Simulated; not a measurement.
# Ge2HF2 at 2 levels of theory: results, times and hardware

Ge2HF2 has 5 atoms, and is taken here with a charge of +1 and with spin multiplicity 1. A run at the CCSD(T)/def2-TZVP level (164 basis functions) finished in 56 s, on 2 threads of an Intel Xeon Platinum 8259CL (Cascade Lake).

Neighbour distances: Ge–F 1.86 Å, Ge–H 1.62 Å. No bond of normal length joins GeF2 and GeH, which come within 2.25 Å. Single points, run with an electronic-structure code. Hardware for each run: 2 threads of an Intel Xeon Platinum 8259CL (Cascade Lake).

| Method | Basis | Energy (hartree) | Correlation energy (hartree) | HOMO–LUMO gap (eV) | Wall time | Notes |
| --- | --- | --- | --- | --- | --- | --- |
| PBE0 | def2-TZVPD (197 functions) | −4353.45145 | – | 4.24 | 7.5 s | also forces |
| CCSD(T) | def2-TZVP (164 functions) | −4351.06425 | −0.97354 | – | 56 s | 20 frozen orbitals |

No cost ratio is given, since the runs differ in settings.

The CCSD(T)/def2-TZVP run was launched with `dft run input.yaml --threads 2 --pin off --max-ram 4350MiB --events-out events.jsonl --progress --plain --runs-dir runs`.

Each time is the wall time of a single run on a shared host, where other jobs can slow it. The times of the program are those of a development build of December 2026. Unless noted, its times include a search for a lower state from other starts. The results hold for the settings shown, and need not be converged.
